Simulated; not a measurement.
The cost of calculations on C2H4SSi

C2H4SSi has 8 atoms, and is taken here as neutral and with spin multiplicity 1. A run at the CCSD(T)/def2-TZVPP level (202 basis functions) took 1.7 min, on 2 threads of an Arm Neoverse V1. Every run below took under five minutes.

Neighbour distances: C–S 1.61 to 1.66 Å, Si–C 1.83 Å, Si–H 1.53 Å, C–H 1.08 to 1.09 Å. Single points, run with an electronic-structure code. Settings: def2-TZVPP (202 functions). Each run used 2 threads of an Arm Neoverse V1.

Method     Energy (hartree)  Correlation energy (hartree)  HOMO–LUMO gap (eV)  Wall time  Notes
PBE-D4     −765.81937        –                             –                   6.0 s
r²SCAN-D4  −766.12979        –                             –                   8.0 s
B3LYP-D4   −766.28483        –                             –                   4.1 s
PBE0-D4    −765.87654        –                             3.20                4.7 s
ωB97M-V    −766.14574        –                             –                   15 s
CCSD(T)    −765.13207        −0.69713                      –                   1.7 min    12 frozen orbitals

At the same numerical settings on the same kind of machine, ωB97M-V took about 1.9 times as long as r²SCAN-D4, and CCSD(T) about 13 times.

The CCSD(T) run was launched with:
    dft run in.yaml --threads 2 --pin off --events-out ev --progress --plain --max-ram 4352MiB

Each time is the wall time of a single run on a host shared with other jobs, which makes it rough. The times of the program are those of a development build of December 2026. Unless noted, its times include a search for a lower state from other starts. Results belong to these settings; their convergence is not shown here.
